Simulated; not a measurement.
Timings for CH3BOS: PBE, CCSD(T) and more

CH3BOS has 7 atoms, and is taken here as neutral and with spin multiplicity 1. A run at the CCSD(T)/def2-TZVPP level (177 basis functions) finished in 34 s, on 2 threads of an Arm Neoverse V1. Every run below took under a minute.

Neighbour distances: B–S 1.60 Å, C–O 1.12 Å, B–H 1.17 Å, H–H 0.75 Å. No bond of normal length joins BHS, CO and H2, which come within 3.22 Å. Single points, run with an electronic-structure code. Settings: def2-TZVPP (177 functions). Each run used 2 threads of an Arm Neoverse V1.

Method     Energy (hartree)  Correlation energy (hartree)  HOMO–LUMO gap (eV)  Wall time  Notes
PBE-D4     −537.85955        –                             –                   1.4 s
r²SCAN-D4  −538.09558        –                             –                   2.9 s
B3LYP-D4   −538.24142        –                             –                   1.9 s
PBE0-D4    −537.89417        –                             7.29                1.9 s
ωB97M-V    −538.13798        –                             –                   6.5 s
CCSD(T)    −537.46191        −0.71301                      –                   34 s       8 frozen orbitals

On like hardware and at like settings, r²SCAN-D4 took about 2.0 times as long as PBE-D4, ωB97M-V about 4.7 times and CCSD(T) about 24 times.

The CCSD(T) run was launched with:
    dft run in.yaml --threads 2 --pin off --events-out ev --progress --plain --max-ram 4352MiB

Each time is the wall time of a single run on a host shared with other jobs, which makes it rough. The times of the program are those of a development build of December 2026. Unless noted, its times include a search for a lower state from other starts. The results hold for the settings shown, and need not be converged.
